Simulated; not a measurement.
# Timings for Fe14Ga6As7: PBE and HSE06

The system is an interface cell of composition Fe14Ga6As7. A run at the HSE06 level (27 atoms, 4×4×1 k mesh) took 26 min, on 8 threads of an Intel Xeon Platinum 8259CL (Cascade Lake), building on an earlier run.

Cell: 27 atoms, edges of 3.997, 3.997 and 28.808 Å, angles of 90°. Single points with populations, run with an electronic-structure code. Settings: plane waves to 420 eV with PAW; spin-polarised. Hardware for each run: 8 threads of an Intel Xeon Platinum 8259CL (Cascade Lake).

| Method | k mesh | Gap (eV) | Net moment (μB) | Wall time | Notes |
| --- | --- | --- | --- | --- | --- |
| PBE | 8×8×1 | none | 29.46 | 2.8 min |  |
| HSE06 | 4×4×1 | none | 40.25 | 26 min | started from an earlier run; also fields on a grid |

No ratio is drawn from the two times, since the runs differ in settings.

The HSE06 run was launched with `dft run input.yaml --threads 8 --pin off --max-ram 23552MiB --backend cpu --events-out ev --progress --plain --runs-dir out`.

Times are wall-clock times, each measured once on a shared host, where other jobs can slow it. The times of the program are those of a development build of December 2026. With spin, its times can include a search for a lower state. Some runs may not have reached the lowest state. Results belong to these settings; their convergence is not shown here.
